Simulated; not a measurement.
# What PBEsol and HSE06 cost for LiGa31Sb32

The system is a supercell of composition LiGa31Sb32 with a charge of −2 per cell. A run at the HSE06 level (64 atoms, 1×1×1 shifted k mesh) took 51 s, on one NVIDIA GB200 GPU and 8 threads of an Arm Neoverse V2. Every run below took under a minute.

Cell: 64 atoms, edges of 12.227 Å, angles of 90°, 28.56 Å³ per atom. Single point with forces, populations and analysis of states, computed with an electronic-structure code. Settings: plane waves to 420 eV with PAW; a 1×1×1 shifted k mesh; no spin polarisation; symmetry off. HSE06 took 51 s on one NVIDIA GB200 GPU and 8 threads of an Arm Neoverse V2. Result: largest force 0.086 eV/Å.

At one k point in this cell, the results of HSE06 may be off.

Starting cell: 64 atoms, edges of 12.227 Å, angles of 90°, 28.56 Å³ per atom. Its atoms' positions may differ from those above. Relaxation of the atoms, run with an electronic-structure code. Further output: populations. Settings: plane waves to 420 eV with PAW; a 1×1×1 shifted k mesh; no spin polarisation; symmetry off. PBEsol took 5.3 s on one NVIDIA GB200 GPU and 8 threads of an Arm Neoverse V2. Result: gap 0.67 eV.

The HSE06 run was launched with `dft run in.yaml --threads 8 --pin off --max-ram 118750MiB --runs-dir r --events-out ev --progress --plain --backend cuda --devices 0, --max-vram 170GiB`.

Each time is the wall time of a single run on a shared host, where other jobs can slow it. Other jobs may have used the GPU too. The program was a development build of December 2026, and later builds may differ in speed. Gaps lie between the cell's highest filled and lowest empty level on the k mesh. The results hold for the settings shown, and need not be converged.
